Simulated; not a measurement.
# The cost of calculations on SrH2O2

The system is a crystal of composition SrH2O2. A run at the r²SCAN level (20 atoms, 6×4×3 k mesh) finished in 57 s, on 1 thread of an Intel Xeon Platinum 8488C (Sapphire Rapids).

Cell: 20 atoms, space group Pmc2_1, edges of 3.997, 6.078 and 10.072 Å, angles of 90°, 12.23 Å³ per atom. Single points with forces, stress, populations and field gradients, run with an electronic-structure code. Settings: a 6×4×3 k mesh; no spin polarisation. Hardware for each run: 1 thread of an Intel Xeon Platinum 8488C (Sapphire Rapids).

| Method | Basis | Gap (eV) | Pressure (GPa) | Largest force (eV/Å) | Wall time | Notes |
| --- | --- | --- | --- | --- | --- | --- |
| PBE | PAW, 420 eV | 4.00 | −0.9 | 0.416 | 34 s | also fields on a grid |
| r²SCAN | PAW, 500 eV | 4.55 | −3.2 | 0.795 | 57 s |  |

No cost ratio is given, since the runs differ in settings.

The r²SCAN run was launched with `dft run input.yaml --threads 1 --pin off --max-ram 2560MiB --backend cpu --events-out ev --progress --plain --runs-dir out`.

Each time is the wall time of a single run on a host shared with other jobs, which makes it rough. The times of the program are those of a development build of December 2026. Gaps are read on the k mesh, which can miss the band edges. The results hold for the settings shown, and need not be converged.
